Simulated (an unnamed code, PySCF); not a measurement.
# C6H11P at 4 levels of theory: results, times and hardware

C6H11P (SMILES CCC1=CPCC1) has 18 atoms, and is taken here as neutral and with spin multiplicity 1. A run at the CCSD(T)/def2-SVP level (157 basis functions) finished in 38 s in the unnamed code, on 4 threads of an Arm Neoverse V1.

Neighbour distances: C–P 1.83 to 1.87 Å, C–C 1.34 to 1.53 Å, P–H 1.44 Å, C–H 1.09 to 1.11 Å. Single points, run with the unnamed code. Each run used 4 threads of an Arm Neoverse V1.
- MP2 (def2-TZVPP, 382 functions; 11 frozen orbitals): 12 s; energy −575.59182 hartree, correlation energy −1.16246 hartree
- CCSD(T) (def2-SVP, 157 functions; 11 frozen orbitals): 38 s; energy −575.12555 hartree, correlation energy −1.06826 hartree

No ratio is drawn from the two times, since the runs differ in settings.

Another geometry was used too. Neighbour distances: C–P 1.82 to 1.87 Å, C–C 1.33 to 1.53 Å, P–H 1.41 Å, C–H 1.08 to 1.09 Å. NMR calculation with field gradients, computed with PySCF 2.14.0 (with in-house routines). Settings: pcSseg-1 (181 functions); density fitting; PBE0. Result: mean C shielding 118.2 ppm, mean H shielding 29.27 ppm, HOMO–LUMO gap 6.58 eV.

Another geometry was used too. Neighbour distances: C–P 1.82 to 1.87 Å, C–C 1.33 to 1.53 Å, P–H 1.41 Å, C–H 1.08 to 1.10 Å. Single point, run with the unnamed code. Settings: def2-SVP (157 functions); no search from other starts. r²SCAN-D4 took 2.5 s on 4 threads of an Arm Neoverse V1. Result: energy −576.14549 hartree.

The CCSD(T)/def2-SVP run was launched with `dft run input.yaml --threads 4 --pin off --max-ram 7830MiB --events-out events.jsonl --progress --plain --runs-dir runs`.

Each time is the wall time of a single run on a host shared with other jobs, which makes it rough. The unnamed code was a development build of December 2026, and later builds may differ in speed. Unless noted, its times include a search for a lower state from other starts. Results belong to these settings; their convergence is not shown here.
